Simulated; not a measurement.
# Timings for C3H6OS: r²SCAN, CCSD(T) and more

C3H6OS (SMILES CSCC=O) has 11 atoms, and is taken here as neutral and with spin multiplicity 1. A run at the CCSD(T)/def2-SVP level (104 basis functions) finished in 9.0 s, on 2 threads of an Intel Xeon at 2.7 GHz. Every run below took under ten seconds.

Neighbour distances: C–S 1.82 to 1.84 Å, C–O 1.21 Å, C–C 1.51 Å, C–H 1.10 to 1.12 Å. Single points, run with an electronic-structure code. Each run used 2 threads of an Intel Xeon at 2.7 GHz.

| Method | Basis | Energy (hartree) | Correlation energy (hartree) | Wall time | Notes |
| --- | --- | --- | --- | --- | --- |
| MP2 | def2-TZVPP (250 functions) | −590.47594 | −0.91202 | 7.2 s | 9 frozen orbitals |
| CCSD(T) | def2-SVP (104 functions) | −590.00320 | −0.80339 | 9.0 s | 9 frozen orbitals |

No ratio is drawn from the two times, since the runs differ in settings.

Another geometry was used too. Neighbour distances: C–S 1.82 to 1.83 Å, C–O 1.20 Å, C–C 1.50 Å, C–H 1.09 to 1.11 Å. Single point, computed with an electronic-structure code. Settings: def2-SVP (104 functions); no search from other starts. r²SCAN-D4 took 1.7 s on 2 threads of an Intel Xeon at 2.7 GHz. Result: energy −590.91658 hartree.

The CCSD(T)/def2-SVP run was launched with `dft run input.yaml --threads 2 --pin off --max-ram 4350MiB --events-out events.jsonl --progress --plain --runs-dir runs`.

Each time is the wall time of a single run on a shared host, where other jobs can slow it. The times of the program are those of a development build of December 2026. Unless noted, its times include a search for a lower state from other starts. The results hold for the settings shown, and need not be converged.
